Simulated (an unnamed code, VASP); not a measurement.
# What PBE and HSE06 cost for YIn15O23

The system is a supercell of composition YIn15O23 with a charge of +2 per cell. A run at the HSE06 level (39 atoms, 1×1×1 shifted k mesh) needed 37 s in the unnamed code, on 8 threads of an Intel Xeon Platinum 8488C (Sapphire Rapids).

Cell: 39 atoms, edges of 8.910 Å, angles of 109.5°, 13.96 Å³ per atom. Single points with forces, computed with the unnamed code. Settings: no spin polarisation. Hardware for each run: 8 threads of an Intel Xeon Platinum 8488C (Sapphire Rapids).
- LDA (plane waves to 420 eV with PAW (an earlier set); 1×1×1 shifted mesh): 2.4 s; gap 2.82 eV, largest force 0.312 eV/Å
- PBE (plane waves to 420 eV with PAW (an earlier set); 2×2×2 shifted mesh): 6.8 s; gap 2.03 eV, largest force 0.044 eV/Å
- r²SCAN (plane waves to 500 eV with PAW (an earlier set); 1×1×1 shifted mesh): 7.0 s; gap 3.24 eV, largest force 0.204 eV/Å
- HSE06 (plane waves to 420 eV with PAW (an earlier set); 1×1×1 shifted mesh): 37 s; gap 4.21 eV, largest force 0.368 eV/Å

On like hardware and at like settings, HSE06 took about 15 times as long as LDA. No ratio to LDA is drawn for r²SCAN, since the runs differ in settings. From LDA to HSE06 the gap goes from 2.82 to 4.21 eV.

Cell: 39 atoms, edges of 8.910 Å, angles of 109.5°, 13.96 Å³ per atom. Its atoms' positions may differ from those above. Single points with forces and stress, computed with VASP 6.6.1. Settings: plane waves to 520 eV with PAW (In_d, O, Y_sv); a 1×1×1 k mesh; no spin polarisation.
- PBE: largest force 0.038 eV/Å
- PBE0 (PRECFOCK = Fast; also fields on a grid): largest force 0.286 eV/Å

The HSE06 run was launched with `dft run input.yaml --threads 8 --pin off --max-ram 19783MiB --backend cpu --events-out ev --progress --plain --runs-dir out`.

Each time is the wall time of a single run on a host shared with other jobs, which makes it rough. The times of the unnamed code are those of a development build of December 2026. Gaps lie between the cell's highest filled and lowest empty level on the k mesh. The 1×1×1 mesh is coarse, and a denser one would cost more. The results hold for the settings shown, and need not be converged.
